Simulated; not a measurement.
# How long does r²SCAN take for SrI2?

The system is a periodic cell of composition SrI2. A relaxation of the atoms at the r²SCAN level (24 atoms, 2×2×2 shifted k mesh) needed 1.9 min, on 8 threads of an Arm Neoverse V2.

Starting cell: 24 atoms, space group P1, edges of 9.835, 9.835 and 12.467 Å, angles of 90°, 90° and 119.2°, 43.87 Å³ per atom. Relaxation of the atoms, computed with an electronic-structure code. Settings: plane waves to 500 eV with PAW; a 2×2×2 shifted k mesh; no spin polarisation. r²SCAN took 1.9 min on 8 threads of an Arm Neoverse V2. Result: gap 4.60 eV.

Starting cell: 24 atoms, space group P1, edges of 9.886, 9.886 and 12.572 Å, angles of 90°, 90° and 118.7°, 44.89 Å³ per atom. Relaxation of the atoms, run with an electronic-structure code. Settings: plane waves to 420 eV with PAW; a 2×2×2 shifted k mesh; no spin polarisation. PBE took 88 s on 8 threads of an Arm Neoverse V1. Result: gap 4.17 eV.

The r²SCAN run was launched with `dft run input.yaml --threads 8 --pin off --max-ram 16384MiB --backend cpu --events-out ev --progress --plain --runs-dir out`.

Each time is the wall time of a single run on a host shared with other jobs, which makes it rough. The times of the program are those of a development build of December 2026. Gaps are read on the k mesh, which can miss the band edges. Results belong to these settings; their convergence is not shown here.
